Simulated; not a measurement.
# C5H8SSi at 2 levels of theory: results, times and hardware

C5H8SSi (SMILES C=C1CC(=S)C[SiH2]1) has 15 atoms, and is taken here as neutral and with spin multiplicity 1. A run at the r²SCAN-D4/def2-SVP level (146 basis functions) took 1.9 s, on 4 threads of an Arm Neoverse V2.

Neighbour distances include: C–S 1.62 Å, Si–C 1.89 to 1.92 Å, C–C 1.32 to 1.51 Å, Si–H 1.46 Å. Single points, run with an electronic-structure code. Hardware for each run: 4 threads of an Arm Neoverse V2.

| Method | Basis | Energy (hartree) | Wall time | Notes |
| --- | --- | --- | --- | --- |
| r²SCAN-D4 | def2-SVP (146 functions) | −882.46294 | 1.9 s | no search from other starts |
| HF | STO-3G (51 functions) | −870.41597 | 0.18 s |  |

No cost ratio is given, since the runs differ in settings.

The r²SCAN-D4/def2-SVP run was launched with `dft run input.yaml --threads 4 --pin off --max-ram 7830MiB --events-out events.jsonl --progress --plain --runs-dir runs`.

Each time is the wall time of a single run on a shared host, where other jobs can slow it. The program was a development build of December 2026, and later builds may differ in speed. Unless noted, its times include a search for a lower state from other starts. The results hold for the settings shown, and need not be converged.
